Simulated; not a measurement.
# AlSiH5O: results and run times by method

AlSiH5O has 8 atoms, and is taken here with a charge of −1 and with spin multiplicity 2. A run at the PBE0/def2-TZVPD level (171 basis functions) took 2.3 s, on 1 thread of an AMD EPYC 9R45 (Zen 5). Every run below took under a minute.

Neighbour distances: Si–O 1.62 Å, Al–O 1.68 Å, Si–H 1.49 Å, Al–H 1.58 Å. Single point with forces, run with an electronic-structure code. Settings: def2-TZVP (135 functions); restricted open-shell. ωB97X-V took 18 s on 4 threads of an Intel Xeon 6975P-C (Granite Rapids). Result: energy −610.14573 hartree.

Another geometry was used too. Neighbour distances: Si–O 1.64 Å, Al–O 1.70 Å, Si–H 1.49 Å, Al–H 1.58 Å. Single point, computed with an electronic-structure code. Settings: def2-TZVPD (171 functions); unrestricted; no search from other starts. PBE0 took 2.3 s on 1 thread of an AMD EPYC 9R45 (Zen 5). Result: energy −609.94410 hartree.

The PBE0/def2-TZVPD run was launched with `dft run input.yaml --threads 1 --pin off --max-ram 2610MiB --events-out events.jsonl --progress --plain --runs-dir runs`.

Times are wall-clock times, each measured once on a host shared with other jobs, which makes it rough. The program was a development build of December 2026, and later builds may differ in speed. Unless noted, its times include a search for a lower state from other starts. The results hold for the settings shown, and need not be converged.
